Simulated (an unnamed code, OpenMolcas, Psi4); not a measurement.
# CCSD(T) for C4N2

C4N2 (SMILES N#CC#CC#N) has 6 atoms, and is taken here as neutral and with spin multiplicity 3, which need not be its ground state.

Neighbour distances: C–N 1.16 Å, C–C 1.21 to 1.36 Å. Single points, computed with Psi4 1.11. Settings: cc-pVDZ (84 functions); unrestricted. Each run used 1 thread of an Intel Xeon at 2.5 GHz (Skylake/Cascade Lake).

| Method | Energy (hartree) | Correlation energy (hartree) | Wall time | Notes |
| --- | --- | --- | --- | --- |
| BLYP | −261.64261 | – | 61 s | also forces |
| revPBE | −261.64472 | – | 79 s | also forces |
| M06-L | −261.67620 | – | 2.2 min | also forces |
| r²SCAN | −261.55383 | – | 2.0 min |  |
| HF | −260.15621 | – | 16 s |  |
| M06-2X | −261.58711 | – | 2.6 min | also forces |
| TPSSh | −261.71123 | – | 2.9 min | also forces |
| ωB97X | −261.60162 | – | 1.8 min | also forces |
| B2PLYP | −261.43365 | – | 51 s | 6 frozen orbitals; density fitting for correlation |
| MP2 | −260.85548 | −0.69927 | 32 s | 6 frozen orbitals |
| MP3 | −260.87994 | −0.72374 | 46 s | 6 frozen orbitals |
| CCSD | −260.91071 | −0.75451 | 3.2 min | 6 frozen orbitals |

On like hardware and at like settings, M06-L took about 2.1 times as long as BLYP, and ωB97X about 1.8 times. No ratio to BLYP is drawn for some of the others, since the runs differ in settings. ⟨S²⟩ of the unrestricted determinant reaches 2.44, against 2.00 for a pure spin state. MP2 gives 93 % of the correlation energy of CCSD. The T1 diagnostic reaches 0.060, so coupled cluster is less dependable here than usual. A busy host probably lengthened the runs of HF, MP2 and MP3.

The geometry is the same as above. Single points, run with OpenMolcas 26.06. Settings: cc-pVDZ (84 functions). Each run used 1 thread of an Arm Neoverse V2.

| Method | Energy (hartree) | Notes |
| --- | --- | --- |
| PBE | −261.39177 | unrestricted |
| r²SCAN | −261.55381 | unrestricted |
| HF | −260.17452 | unrestricted |
| PBE0 | −261.38197 | unrestricted |
| CCSD(T) | −260.97458 | 6 frozen orbitals; restricted open-shell |

⟨S²⟩ of the unrestricted determinant reaches 2.31, against 2.00 for a pure spin state.

The geometry is the same as above. Single points, computed with the unnamed code. Settings: cc-pVDZ (84 functions); unrestricted. Each one ran with 1 thread of an Arm Neoverse V2.

| Method | Energy (hartree) | Correlation energy (hartree) | Notes |
| --- | --- | --- | --- |
| HF | −260.17452 | – |  |
| r²SCAN0 | −261.50503 | – |  |
| MP2 | −260.87849 | −0.70397 | 6 frozen orbitals |
| CCSD(T) | −260.97335 | −0.79884 | 6 frozen orbitals |

No ratio to HF is drawn for r²SCAN0, MP2 or CCSD(T), because of different settings or searches for a lower state. ⟨S²⟩ of the unrestricted determinant reaches 2.31, against 2.00 for a pure spin state. MP2 gives 88 % of the correlation energy of CCSD(T).

The CCSD(T) (OpenMolcas) run was launched with `pymolcas calc.input > calc.log`.

Times are wall-clock times, each measured once on a host shared with other jobs, which makes it rough. Results belong to these settings; their convergence is not shown here.
